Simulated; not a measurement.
# Timings for Y2Au: PBE and r²SCAN

The system is a crystal of composition Y2Au. A relaxation of cell and atoms at the r²SCAN level (12 atoms, 5×7×4 k mesh) took 2.0 min, on 4 threads of an AMD EPYC 9R14 (Zen 4). Every run below took under ten minutes.

Starting cell: 12 atoms, space group Pnma, edges of 7.115, 4.933 and 8.908 Å, angles of 90°, 26.05 Å³ per atom. Relaxations of cell and atoms, computed with an electronic-structure code. Settings: no spin polarisation.

| Method | Basis | k mesh | Relaxed volume (Å³/atom) | Gap (eV) | Wall time | Hardware |
| --- | --- | --- | --- | --- | --- | --- |
| PBE | PAW, 420 eV | 6×8×4 | 26.65 | none | 5.7 min | 1 thread, Intel Xeon 6975P-C (Granite Rapids) |
| r²SCAN | PAW (an earlier set), 500 eV | 5×7×4 | 26.42 | none | 2.0 min | 4 threads, AMD EPYC 9R14 (Zen 4) |

No ratio is drawn from the two times, since the runs differ in hardware and settings.

The r²SCAN run was launched with `dft run input.yaml --threads 4 --pin off --max-ram 10240MiB --backend cpu --events-out ev --progress --plain --runs-dir out`.

Times are wall-clock times, each measured once on a host shared with other jobs, which makes it rough. The program was a development build of December 2026, and later builds may differ in speed. Results belong to these settings; their convergence is not shown here.
